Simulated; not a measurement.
C2H9ClSi2 at 2 levels of theory: results, times and hardware

C2H9ClSi2 (SMILES CC[SiH2][SiH2]Cl) has 14 atoms, and is taken here as neutral and with spin multiplicity 1. A run at the r²SCAN-D4/def2-SVP level (127 basis functions) needed 3.0 s, on 2 threads of an Arm Neoverse V1. Every run below took under ten seconds.

Neighbour distances include: Si–Cl 2.03 Å, Si–Si 2.32 Å, Si–C 1.91 Å, C–C 1.53 Å. Single points, run with an electronic-structure code. Each one ran with 2 threads of an Arm Neoverse V1.

Method     Basis                     Energy (hartree)  Wall time  Notes
r²SCAN-D4  def2-SVP (127 functions)  −1120.33833       3.0 s      no search from other starts
HF         STO-3G (46 functions)     −1105.93170       0.24 s

No ratio is drawn from the two times, since the runs differ in settings.

The r²SCAN-D4/def2-SVP run was launched with:
    dft run input.yaml --threads 2 --pin off --max-ram 4350MiB --events-out events.jsonl --progress --plain --runs-dir runs

Each time is the wall time of a single run on a shared host, where other jobs can slow it. The program was a development build of December 2026, and later builds may differ in speed. Unless noted, its times include a search for a lower state from other starts. Results belong to these settings; their convergence is not shown here.
